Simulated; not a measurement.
Timings for C3H3FZn: LDA, CCSD(T) and more

C3H3FZn has 8 atoms, and is taken here as neutral and with spin multiplicity 1. A run at the CCSD(T)/def2-TZVPP level (230 basis functions) finished in 32 s, on 4 threads of an Intel Xeon 6975P-C (Granite Rapids). Every run below took under a minute.

Neighbour distances: Zn–C 1.98 to 2.31 Å, C–F 1.33 Å, C–C 1.35 to 1.50 Å, C–H 1.09 Å. Single points, computed with an electronic-structure code. Each one ran with 4 threads of an Intel Xeon 6975P-C (Granite Rapids).

Method     Basis                       Energy (hartree)  Correlation energy (hartree)  HOMO–LUMO gap (eV)  Dipole (D)  Wall time  Notes
LDA        def2-TZVPP (230 functions)  −1990.75195       –                             2.49                –           0.80 s
BLYP-D4    def2-TZVPP (230 functions)  −1995.38876       –                             2.38                –           1.1 s
B97M-V     def2-TZVPP (230 functions)  −1994.95425       –                             2.65                –           3.6 s
r²SCAN-D4  def2-TZVPP (230 functions)  −1995.21888       –                             2.83                2.26        2.4 s      also forces
BHLYP-D4   def2-TZVPP (230 functions)  −1995.18662       –                             5.92                –           1.6 s
HSE06-D4   def2-TZVPP (230 functions)  −1994.84763       –                             3.53                –           1.7 s
PBE0-D4    def2-TZVPP (230 functions)  −1994.85975       –                             4.29                –           1.6 s
PBE-QIDH   def2-TZVPP (230 functions)  −1994.57197       –                             –                   –           3.1 s      13 frozen orbitals
MP2        def2-QZVPP (418 functions)  −1993.93092       −1.33118                      –                   –           11 s       13 frozen orbitals
RPA@PBE    def2-TZVPP (230 functions)  −1994.25177       −1.78937                      –                   –           3.0 s      13 frozen orbitals
CCSD(T)    def2-TZVPP (230 functions)  −1993.80943       −1.26040                      –                   –           32 s       13 frozen orbitals

On like hardware and at like settings, PBE-QIDH/def2-TZVPP took about 2.9 times as long as BLYP-D4/def2-TZVPP, RPA@PBE/def2-TZVPP about 2.7 times and CCSD(T)/def2-TZVPP about 29 times. No ratio to BLYP-D4/def2-TZVPP is drawn for r²SCAN-D4/def2-TZVPP or MP2/def2-QZVPP, since the runs differ in settings.

The CCSD(T)/def2-TZVPP run was launched with:
    dft run in.yaml --threads 4 --pin off --events-out ev --progress --plain --max-ram 10444MiB

Each time is the wall time of a single run on a shared host, where other jobs can slow it. The times of the program are those of a development build of December 2026. Unless noted, its times include a search for a lower state from other starts. The results hold for the settings shown, and need not be converged.
